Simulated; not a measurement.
Si2H3OCl2F at 8 levels of theory: results, times and hardware

Si2H3OCl2F (SMILES F[SiH2]O[SiH](Cl)Cl) has 9 atoms, and is taken here as neutral and with spin multiplicity 1. A run at the CCSD(T)/def2-TZVPP level (272 basis functions) needed 64 s, on 4 threads of an Intel Xeon 6975P-C (Granite Rapids). Every run below took under five minutes.

Neighbour distances: Si–Cl 2.04 Å, Si–F 1.59 Å, Si–O 1.61 to 1.63 Å, Si–H 1.47 to 1.48 Å. Single points, run with an electronic-structure code. Each one ran with 4 threads of an Intel Xeon 6975P-C (Granite Rapids).

Method     Basis                       Energy (hartree)  Correlation energy (hartree)  HOMO–LUMO gap (eV)  Dipole (D)  Wall time  Notes
PBE-D4     def2-TZVPP (272 functions)  −1675.80841       –                             7.25                0.31        1.9 s      also forces
r²SCAN-D4  def2-TZVPP (272 functions)  −1676.47532       –                             8.02                0.29        2.9 s      also forces
PBE0-D4    def2-TZVPP (272 functions)  −1675.94289       –                             9.61                –           2.6 s
ωB97M-V    def2-TZVPP (272 functions)  −1676.53462       –                             13.62               0.33        7.5 s      also forces
ωB97X-V    def2-TZVPP (272 functions)  −1676.37366       –                             14.10               –           5.5 s
B2PLYP     def2-TZVPP (272 functions)  −1676.06591       –                             –                   –           3.8 s      22 frozen orbitals
MP2        def2-QZVPP (484 functions)  −1674.58264       −1.19159                      –                   –           14 s       22 frozen orbitals
CCSD(T)    def2-TZVPP (272 functions)  −1674.51973       −1.18224                      –                   –           64 s       22 frozen orbitals

With matching settings and hardware, r²SCAN-D4/def2-TZVPP took about 1.6 times as long as PBE-D4/def2-TZVPP, and ωB97M-V/def2-TZVPP about 4.1 times. No ratio to PBE-D4/def2-TZVPP is drawn for the other higher levels, since the runs differ in settings.

The CCSD(T)/def2-TZVPP run was launched with:
    dft run in.yaml --threads 4 --pin off --events-out ev --progress --plain --max-ram 10444MiB

Times are wall-clock times, each measured once on a shared host, where other jobs can slow it. The times of the program are those of a development build of December 2026. Unless noted, its times include a search for a lower state from other starts. Results belong to these settings; their convergence is not shown here.
